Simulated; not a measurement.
# What PBE and r²SCAN cost for Mg2Sc3TiS8

The system is a crystal of composition Mg2Sc3TiS8. A run at the r²SCAN level (14 atoms, 6×6×6 k mesh) finished in 5.9 min, on 1 thread of an Arm Neoverse V2. Every run below took under ten minutes.

Cell: 14 atoms, space group R-3m, edges of 7.466 Å, angles of 60.6°, 21.33 Å³ per atom. Single points with forces, stress, populations and field gradients, run with an electronic-structure code. Settings: a 6×6×6 k mesh; spin-polarised. Each run used 1 thread of an Arm Neoverse V2.

| Method | Basis | Gap (eV) | Pressure (GPa) | Largest force (eV/Å) | Net moment (μB) | Wall time |
| --- | --- | --- | --- | --- | --- | --- |
| PBE | PAW, 420 eV | none | 0.1 | 0.029 | 0.99 | 3.1 min |
| r²SCAN | PAW, 500 eV | 0.18 | −0.4 | 0.115 | 1.00 | 5.9 min |

No ratio is drawn from the two times, since the runs differ in settings.

The r²SCAN run was launched with `dft run input.yaml --threads 1 --pin off --max-ram 3072MiB --backend cpu --events-out ev --progress --plain --runs-dir out`.

Times are wall-clock times, each measured once on a host shared with other jobs, which makes it rough. The times of the program are those of a development build of December 2026. With spin, its times can include a search for a lower state. Gaps are read on the k mesh, which can miss the band edges. The results hold for the settings shown, and need not be converged.
